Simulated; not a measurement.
# C2H8FGaS at 11 levels of theory: results, times and hardware

C2H8FGaS (SMILES [CH3][Ga-]([CH3])([F])[SH2+]) has 13 atoms, and is taken here as neutral and with spin multiplicity 1. A run at the CCSD(T)/def2-TZVPP level (295 basis functions) took 5.4 min, on 8 threads of an Arm Neoverse V1. Every run below took under ten minutes.

Neighbour distances include: Ga–S 2.69 Å, Ga–F 1.80 Å, Ga–C 1.96 Å, S–H 1.34 to 1.35 Å. Single points, computed with an electronic-structure code. Hardware for each run: 8 threads of an Arm Neoverse V1.

| Method | Basis | Energy (hartree) | Correlation energy (hartree) | HOMO–LUMO gap (eV) | Dipole (D) | Wall time | Notes |
| --- | --- | --- | --- | --- | --- | --- | --- |
| LDA | def2-TZVPP (295 functions) | −2498.24884 | – | 5.07 | – | 1.3 s |  |
| revPBE-D4 | def2-TZVPP (295 functions) | −2503.82410 | – | 4.98 | – | 2.0 s |  |
| B97M-V | def2-TZVPP (295 functions) | −2503.56737 | – | 5.53 | – | 9.0 s |  |
| r²SCAN-D4 | def2-TZVPP (295 functions) | −2503.94700 | – | 5.55 | 2.69 | 4.6 s | also forces |
| HSE06-D4 | def2-TZVPP (295 functions) | −2503.47226 | – | 6.51 | – | 3.5 s |  |
| PBE0-D4 | def2-TZVPP (295 functions) | −2503.49041 | – | 7.29 | – | 3.2 s |  |
| ωB97X-V | def2-TZVPP (295 functions) | −2503.78046 | – | 11.81 | – | 7.5 s |  |
| PBE-QIDH | def2-TZVPP (295 functions) | −2503.04278 | – | – | – | 5.5 s | 17 frozen orbitals |
| MP2 | def2-QZVPP (570 functions) | −2502.17728 | −1.35430 | – | – | 25 s | 17 frozen orbitals |
| RPA@PBE | def2-TZVPP (295 functions) | −2502.37854 | −1.69255 | – | – | 5.5 s | 17 frozen orbitals |
| CCSD(T) | def2-TZVPP (295 functions) | −2501.89095 | −1.12793 | – | – | 5.4 min | 17 frozen orbitals |

At the same numerical settings on the same kind of machine, PBE-QIDH/def2-TZVPP took about 4.2 times as long as LDA/def2-TZVPP, RPA@PBE/def2-TZVPP about 4.2 times and CCSD(T)/def2-TZVPP about 250 times. No ratio to LDA/def2-TZVPP is drawn for r²SCAN-D4/def2-TZVPP or MP2/def2-QZVPP, since the runs differ in settings.

The CCSD(T)/def2-TZVPP run was launched with `dft run in.yaml --threads 8 --pin off --events-out ev --progress --plain --max-ram 18278MiB`.

Times are wall-clock times, each measured once on a host shared with other jobs, which makes it rough. The times of the program are those of a development build of December 2026. Unless noted, its times include a search for a lower state from other starts. The results hold for the settings shown, and need not be converged.
